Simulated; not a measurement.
The cost of calculations on C3H6GeO

C3H6GeO (SMILES CC#C[O][GeH3]) has 11 atoms, and is taken here as neutral and with spin multiplicity 1. A run at the CCSD(T)/def2-TZVPP level (256 basis functions) finished in 4.4 min, on 4 threads of an Arm Neoverse V1. Every run below took under five minutes.

Neighbour distances include: Ge–O 1.82 Å, C–O 1.30 Å, C–C 1.20 to 1.45 Å, Ge–H 1.53 Å. Single points, computed with an electronic-structure code. Hardware for each run: 4 threads of an Arm Neoverse V1.

Method     Basis                       Energy (hartree)  Correlation energy (hartree)  HOMO–LUMO gap (eV)  Dipole (D)  Wall time  Notes
PBE-D4     def2-TZVPP (256 functions)  −2269.61131       –                             4.00                1.99        2.6 s      also forces
r²SCAN-D4  def2-TZVPP (256 functions)  −2270.04172       –                             4.54                2.06        5.5 s      also forces
B3LYP-D4   def2-TZVPP (256 functions)  −2270.22669       –                             5.66                2.07        5.5 s      also forces
PBE0-D4    def2-TZVPP (256 functions)  −2269.67611       –                             6.14                –           3.3 s
ωB97X-V    def2-TZVPP (256 functions)  −2269.90830       –                             10.55               –           8.5 s
B2PLYP     def2-TZVPP (256 functions)  −2269.63759       –                             –                   –           6.5 s      13 frozen orbitals
MP2        def2-QZVPP (497 functions)  −2268.66846       −1.27769                      –                   –           28 s       13 frozen orbitals
CCSD(T)    def2-TZVPP (256 functions)  −2268.37424       −1.03444                      –                   –           4.4 min    13 frozen orbitals

At the same numerical settings on the same kind of machine, r²SCAN-D4/def2-TZVPP took about 2.1 times as long as PBE-D4/def2-TZVPP, and B3LYP-D4/def2-TZVPP about 2.1 times. No ratio to PBE-D4/def2-TZVPP is drawn for the other higher levels, since the runs differ in settings.

The CCSD(T)/def2-TZVPP run was launched with:
    dft run in.yaml --threads 4 --pin off --events-out ev --progress --plain --max-ram 10444MiB

Each time is the wall time of a single run on a host shared with other jobs, which makes it rough. The times of the program are those of a development build of December 2026. Unless noted, its times include a search for a lower state from other starts. The results hold for the settings shown, and need not be converged.
